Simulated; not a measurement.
# The cost of calculations on TbCl3

TbCl3 has 4 atoms, and is taken here as neutral and with spin multiplicity 7, which need not be its ground state. A run at the CCSD(T)/def2-SVP level (132 basis functions) took 3.9 min, on 4 threads of an Arm Neoverse V1, building on an earlier run.

Neighbour distances: Tb–Cl 2.46 Å. Single points, computed with an electronic-structure code. Settings: unrestricted; no search from other starts; core potential; started from an earlier run. Hardware for each run: 4 threads of an Arm Neoverse V1.

| Method | Basis | Energy (hartree) | Correlation energy (hartree) | Dipole (D) | Wall time | Notes |
| --- | --- | --- | --- | --- | --- | --- |
| PBE-D4 | def2-TZVP (204 functions) | −2203.97915 | – | 1.25 | 1.9 min | also forces |
| r²SCAN-D4 | def2-TZVP (204 functions) | −2204.20662 | – | 1.33 | 5.2 min | also forces |
| B3LYP-D4 | def2-TZVP (204 functions) | −2204.57459 | – | – | 2.2 min |  |
| PBE0-D4 | def2-TZVP (204 functions) | −2203.94600 | – | – | 2.4 min |  |
| ωB97X-V | def2-TZVP (204 functions) | −2204.19062 | – | – | 3.6 min |  |
| MP2 | def2-TZVP (204 functions) | −2201.53083 | −1.53861 | – | 53 s | 19 frozen orbitals |
| RPA@PBE | def2-TZVP (204 functions) | −2202.07941 | −2.23584 | – | 83 s | 19 frozen orbitals |
| CCSD(T) | def2-SVP (132 functions) | −2200.78115 | −1.27583 | – | 3.9 min | 19 frozen orbitals |

No ratio to PBE-D4/def2-TZVP is drawn for the higher levels, because of different settings or a start from an earlier run.

The CCSD(T)/def2-SVP run was launched with `dft run in.yaml --threads 4 --pin off --events-out ev --progress --plain --max-ram 8704MiB`.

Times are wall-clock times, each measured once on a host shared with other jobs, which makes it rough. The program was a development build of December 2026, and later builds may differ in speed. Results belong to these settings; their convergence is not shown here.
